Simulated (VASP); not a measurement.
# How long does r²SCAN take for MoSe2?

The system is a periodic cell of composition MoSe2. A run at the r²SCAN level (24 atoms, 1×1×1 k mesh) needed 56 s in VASP, with 8 MPI ranks on an Intel Xeon Platinum 8488C (Sapphire Rapids).

Starting cell: 24 atoms, space group P6_3/mmc, edges of 6.496, 6.496 and 12.743 Å, angles of 90°, 90° and 120°, 19.41 Å³ per atom. Relaxation of the atoms, computed with VASP 6.6.1. Settings: plane waves to 450 eV with PAW (Mo_sv, Se); a 2×2×1 k mesh; no spin polarisation. PBE took 2.9 min on one NVIDIA H100 GPU and 1 MPI rank on an AMD EPYC 7R13 (Zen 3). Result: gap 1.14 eV.

A busy host probably lengthened the run of PBE.

Another cell: 24 atoms, space group P1, edges of 6.576, 6.576 and 12.900 Å, angles of 90°, 90° and 120°, 20.13 Å³ per atom. Single point with forces and stress, run with VASP 6.6.1. Settings: plane waves to 390 eV with PAW (Mo_sv, Se); a 1×1×1 k mesh; no spin polarisation; symmetry off. r²SCAN took 56 s with 8 MPI ranks on an Intel Xeon Platinum 8488C (Sapphire Rapids). Result: pressure 9.1 GPa, largest force 2.201 eV/Å.

The forces show that the atoms are well away from equilibrium.

The r²SCAN run was launched with `mpirun -np 8 vasp_std > vasp.out`.

Each time is the wall time of a single run on a host shared with other jobs, which makes it rough. Other jobs may have used the GPU too. Gaps are read on the k mesh, which can miss the band edges. The 1×1×1 mesh is coarse, and a denser one would cost more. The results hold for the settings shown, and need not be converged.
